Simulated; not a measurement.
W2O6 at 6 levels of theory: results, times and hardware

W2O6 has 8 atoms, and is taken here with a charge of +1 and with spin multiplicity 2. A run at the MP2/def2-TZVP level (266 basis functions) needed 22 s, on 4 threads of an Arm Neoverse V1, building on an earlier run. Every run below took under a minute.

Neighbour distances: W–W 2.89 Å, W–O 1.69 to 2.04 Å, O–O 1.46 Å. Single points, run with an electronic-structure code. Settings: def2-TZVP (266 functions); unrestricted; no search from other starts; core potential; started from an earlier run. Hardware for each run: 4 threads of an Arm Neoverse V1.

Method     Energy (hartree)  Correlation energy (hartree)  Wall time  Notes
LDA        −582.27405        –                             4.8 s
PBE-D4     −585.29565        –                             10 s       also forces
r²SCAN-D4  −585.49696        –                             24 s
B3LYP-D4   −585.64393        –                             19 s
PBE0-D4    −585.09907        –                             18 s
MP2        −584.20539        −2.29224                      22 s       6 frozen orbitals

No ratio to PBE-D4 is drawn for the higher levels, since the runs differ in settings.

The MP2 run was launched with:
    dft run in.yaml --threads 4 --pin off --events-out ev --progress --plain --max-ram 4787MiB

Each time is the wall time of a single run on a shared host, where other jobs can slow it. The times of the program are those of a development build of December 2026. The results hold for the settings shown, and need not be converged.
